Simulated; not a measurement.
# How long does r²SCAN take for BNHOF?

BNHOF (SMILES O=NBF) has 5 atoms, and is taken here as neutral and with spin multiplicity 1. A run at the r²SCAN-D4/def2-SVP level (61 basis functions) finished in 0.85 s, on 2 threads of an Arm Neoverse V1. Every run below took under ten seconds.

Neighbour distances: N–O 1.19 Å, B–F 1.33 Å, B–N 1.32 Å, B–H 1.18 Å. Single points, run with an electronic-structure code. Hardware for each run: 2 threads of an Arm Neoverse V1.

| Method | Basis | Energy (hartree) | Wall time | Notes |
| --- | --- | --- | --- | --- |
| r²SCAN-D4 | def2-SVP (61 functions) | −254.90297 | 0.85 s | no search from other starts |
| HF | STO-3G (21 functions) | −250.53100 | 0.08 s |  |

No cost ratio is given, since the runs differ in settings.

The r²SCAN-D4/def2-SVP run was launched with `dft run input.yaml --threads 2 --pin off --max-ram 4350MiB --events-out events.jsonl --progress --plain --runs-dir runs`.

Times are wall-clock times, each measured once on a host shared with other jobs, which makes it rough. The times of the program are those of a development build of December 2026. Unless noted, its times include a search for a lower state from other starts. Results belong to these settings; their convergence is not shown here.
